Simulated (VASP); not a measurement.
# How long does r²SCAN take for PrHg?

The system is a crystal of composition PrHg. A run at the r²SCAN level (2 atoms, 9×9×9 k mesh) needed 5.9 min in VASP, with 1 MPI rank on an Intel Xeon Platinum 8488C (Sapphire Rapids).

Cell: 2 atoms, space group Pm-3m, edges of 3.799 Å, angles of 90°, 27.41 Å³ per atom. Single points with populations, run with VASP 6.6.1. Settings: spin-polarised.

| Method | Basis | k mesh | Gap (eV) | Pressure (GPa) | Net moment (μB) | Wall time | Hardware | Notes |
| --- | --- | --- | --- | --- | --- | --- | --- | --- |
| PBE | PAW (Hg, Pr), 600 eV | 7×7×7 | none | 2.8 | 2.59 | 67 s | 1 MPI rank, Intel Xeon Platinum 8375C (Ice Lake) |  |
| PBEsol | PAW (Hg, Pr), 600 eV | 9×9×9 | none | −1.4 | 2.76 | 95 s | 1 MPI rank, Intel Xeon Platinum 8488C (Sapphire Rapids) | also fields on a grid |
| r²SCAN | PAW (Hg, Pr), 800 eV | 9×9×9 | none | 2.3 | 2.78 | 5.9 min | 1 MPI rank, Intel Xeon Platinum 8488C (Sapphire Rapids) |  |

No ratio to PBE is drawn for r²SCAN, since the runs differ in hardware and settings. The time of r²SCAN includes a first step with PBE, which took 1.9 min.

Each step of the r²SCAN run was launched with `mpirun -np 1 vasp_std > vasp.out`.

Times are wall-clock times, each measured once on a host shared with other jobs, which makes it rough. Some runs may not have reached the lowest state. Results belong to these settings; their convergence is not shown here.
